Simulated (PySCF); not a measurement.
# C2H8BNSi at 5 levels of theory: results, times and hardware

C2H8BNSi (SMILES C#C[SiH2][BH2-][NH3+]) has 13 atoms, and is taken here as neutral and with spin multiplicity 1. An NMR calculation at the B3LYP/pcSseg-2 level (299 basis functions) finished in 41 s in PySCF, on 1 thread of an Arm Neoverse V1. Every run below took under a minute.

Neighbour distances include: Si–C 1.87 Å, B–Si 2.03 Å, C–C 1.22 Å, B–N 1.62 Å. NMR calculations, computed with PySCF 2.14.0 (with in-house routines). Settings: pcSseg-2 (299 functions); density fitting. Each run used 1 thread of an Arm Neoverse V1.
- KT2: 54 s; mean C shielding 90.3 ppm, mean H shielding 27.99 ppm, HOMO–LUMO gap 4.71 eV
- PBE: 56 s; mean C shielding 79.7 ppm, mean H shielding 28.06 ppm, HOMO–LUMO gap 4.66 eV
- B3LYP: 41 s; mean C shielding 79.1 ppm, mean H shielding 28.34 ppm, HOMO–LUMO gap 6.04 eV
- PBE0: 39 s; mean C shielding 81.9 ppm, mean H shielding 28.19 ppm, HOMO–LUMO gap 6.55 eV
- ωB97X-D: 54 s; mean C shielding 81.5 ppm, mean H shielding 28.35 ppm, HOMO–LUMO gap 10.10 eV

On like hardware and at like settings, PBE0 took about 0.69 times as long as PBE. A ratio under one can come from fewer iterations or a quieter host. No ratio to PBE is drawn for ωB97X-D, because of possibly different loads on the hosts.

Each time is the wall time of a single run on a shared host, where other jobs can slow it. The results hold for the settings shown, and need not be converged.
